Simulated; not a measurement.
# AlSiH6Cl: results and run times by method

AlSiH6Cl has 9 atoms, and is taken here as neutral and with spin multiplicity 1. A run at the CCSD(T)/def2-TZVPP level (210 basis functions) needed 38 s, on 2 threads of an Arm Neoverse V2. Every run below took under a minute.

Neighbour distances include: Al–Cl 2.60 Å, Al–Si 2.47 Å, Cl–H 1.30 Å, Si–H 1.49 to 1.52 Å. Single points, computed with an electronic-structure code. Hardware for each run: 2 threads of an Arm Neoverse V2.

| Method | Basis | Energy (hartree) | Correlation energy (hartree) | HOMO–LUMO gap (eV) | Wall time | Notes |
| --- | --- | --- | --- | --- | --- | --- |
| BLYP-D4 | def2-TZVPP (210 functions) | −995.73321 | – | – | 1.9 s |  |
| PBE-D4 | def2-TZVPP (210 functions) | −995.25339 | – | – | 1.9 s |  |
| B97M-V | def2-TZVPP (210 functions) | −995.49212 | – | – | 9.0 s |  |
| r²SCAN-D4 | def2-TZVPP (210 functions) | −995.64923 | – | – | 4.0 s |  |
| HF | STO-3G (33 functions) | −982.63643 | – | – | 0.10 s |  |
| B3LYP-D4 | def2-TZVPP (210 functions) | −995.81685 | – | – | 2.5 s |  |
| PBE0-D4 | def2-TZVPP (210 functions) | −995.34804 | – | 6.40 | 2.8 s |  |
| ωB97M-V | def2-TZVPP (210 functions) | −995.65147 | – | – | 9.0 s |  |
| B2PLYP | def2-TZVPP (210 functions) | −995.35868 | – | – | 4.7 s | 15 frozen orbitals |
| MP2 | def2-QZVPP (390 functions) | −994.34589 | −0.46677 | – | 15 s | 15 frozen orbitals |
| RPA@PBE | def2-TZVPP (210 functions) | −994.62906 | −0.82574 | – | 4.0 s | 15 frozen orbitals |
| CCSD(T) | def2-TZVPP (210 functions) | −994.36040 | −0.51046 | – | 38 s | 15 frozen orbitals |

With matching settings and hardware, B2PLYP/def2-TZVPP took about 2.5 times as long as PBE-D4/def2-TZVPP, RPA@PBE/def2-TZVPP about 2.2 times and CCSD(T)/def2-TZVPP about 21 times. No ratio to PBE-D4/def2-TZVPP is drawn for MP2/def2-QZVPP, since the runs differ in settings.

The CCSD(T)/def2-TZVPP run was launched with `dft run in.yaml --threads 2 --pin off --events-out ev --progress --plain --max-ram 4352MiB`.

Times are wall-clock times, each measured once on a host shared with other jobs, which makes it rough. The program was a development build of December 2026, and later builds may differ in speed. Unless noted, its times include a search for a lower state from other starts. Results belong to these settings; their convergence is not shown here.
